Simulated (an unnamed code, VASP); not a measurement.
# Sr6Ti8Nb2O24 at 2 levels of theory: results, times and hardware

The system is a supercell of composition Sr6Ti8Nb2O24. A run at the HSE06 level (40 atoms, 1×1×1 shifted k mesh) finished in 2.3 min in the unnamed code, on one NVIDIA H100 GPU and 2 threads of an AMD EPYC 7R13 (Zen 3).

Cell: 40 atoms, edges of 7.783 Å, angles of 90°, 11.79 Å³ per atom. Single point with forces, populations, fields on a grid and analysis of states, run with the unnamed code. Settings: plane waves to 420 eV with PAW; a 1×1×1 shifted k mesh; no spin polarisation; symmetry off. HSE06 took 2.3 min on one NVIDIA H100 GPU and 2 threads of an AMD EPYC 7R13 (Zen 3). Result: gap 1.28 eV, largest force 0.524 eV/Å.

At one k point in this cell, the results of HSE06 may be off. The forces show that the atoms are well away from equilibrium. A busy host probably lengthened the run of HSE06.

The cell is the same as above. Single point with forces, stress and fields on a grid, computed with VASP 6.6.1. Settings: plane waves to 520 eV with PAW (Nb_sv, O, Sr_sv, Ti_sv); a 1×1×1 shifted k mesh; no spin polarisation; symmetry off; PBEsol with 1 MPI rank on an AMD EPYC 7R13 (Zen 3). Result: gap 0.40 eV, pressure −0.2 GPa, largest force 0.153 eV/Å.

The HSE06 run was launched with `dft run in.yaml --threads 2 --pin off --max-ram 30400MiB --runs-dir r --events-out ev --progress --plain --backend cuda --devices 0, --max-vram 18GiB`.

Times are wall-clock times, each measured once on a shared host, where other jobs can slow it. Other jobs may have used the GPU too. The unnamed code was a development build of December 2026, and later builds may differ in speed. Gaps lie between the cell's highest filled and lowest empty level on the k mesh. The 1×1×1 mesh is coarse, and a denser one would cost more. The results hold for the settings shown, and need not be converged.
